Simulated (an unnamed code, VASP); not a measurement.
# YBBr6: results and run times by method

The system is a crystal of composition YBBr6. A relaxation of cell and atoms at the r²SCAN+rVV10 level (8 atoms, 4×4×4 k mesh) needed 31 min in VASP, with 1 MPI rank on an AMD EPYC (Zen 5).

Starting cell: 8 atoms, space group Fm-3m, edges of 7.133 Å, angles of 60°, 32.07 Å³ per atom. Relaxation of cell and atoms, computed with VASP 6.6.1. Settings: plane waves to 550 eV with PAW (B, Br, Y_sv); a 4×4×4 k mesh; no spin polarisation. r²SCAN+rVV10 took 31 min with 1 MPI rank on an AMD EPYC (Zen 5). Result: relaxed volume 32.74 Å³/atom, gap 0.68 eV.

The time of r²SCAN+rVV10 includes a first relaxation with PBE, which took 5.0 min.

Starting cell: 8 atoms, space group P1, edges of 7.196, 7.158 and 7.096 Å, angles of 60.5°, 61° and 59.4°, 32.51 Å³ per atom. Relaxation of cell and atoms, run with the unnamed code. Settings: plane waves to 420 eV with PAW; a 4×4×4 k mesh; no spin polarisation. PBEsol result: relaxed volume 32.31 Å³/atom, gap 3.29 eV.

Each step of the r²SCAN+rVV10 run was launched with `mpirun -np 1 vasp_std > vasp.out`.

Each time is the wall time of a single run on a host shared with other jobs, which makes it rough. The unnamed code was a development build of December 2026. Gaps are read on the k mesh, which can miss the band edges. The results hold for the settings shown, and need not be converged.
